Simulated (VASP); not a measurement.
# How long does HSE06 take for Ge5Si11?

The system is a periodic cell of composition Ge5Si11. A run at the HSE06 level (64 atoms, 1×1×1 k mesh) needed 15 min in VASP, on one NVIDIA H100 GPU and 1 MPI rank on an AMD EPYC 7R13 (Zen 3).

Cell: 64 atoms, space group P1, edges of 11.000 Å, angles of 90°, 20.80 Å³ per atom. Single points with forces and stress, run with VASP 6.6.1. Settings: plane waves to 520 eV with PAW (Ge_d, Si); no spin polarisation.
- PBEsol (1×1×1 shifted mesh; symmetry off): 43 min with 1 MPI rank on an Intel Xeon Platinum 8375C (Ice Lake); gap 0.92 eV, pressure 0.0 GPa, largest force 0.084 eV/Å
- HSE06 (1×1×1 mesh; PRECFOCK = Fast; also fields on a grid): 15 min on one NVIDIA H100 GPU and 1 MPI rank on an AMD EPYC 7R13 (Zen 3); gap 1.13 eV, pressure 0.8 GPa, largest force 0.094 eV/Å

No ratio is drawn from the two times, since the runs differ in hardware and settings. The time of HSE06 includes a first step with PBE, which took 2.0 min.

Each step of the HSE06 run was launched with `mpirun -np 1 vasp_gam > vasp.out`.

Each time is the wall time of a single run on a shared host, where other jobs can slow it. Other jobs may have used the GPU too. Gaps are read on the k mesh, which can miss the band edges. The results hold for the settings shown, and need not be converged.
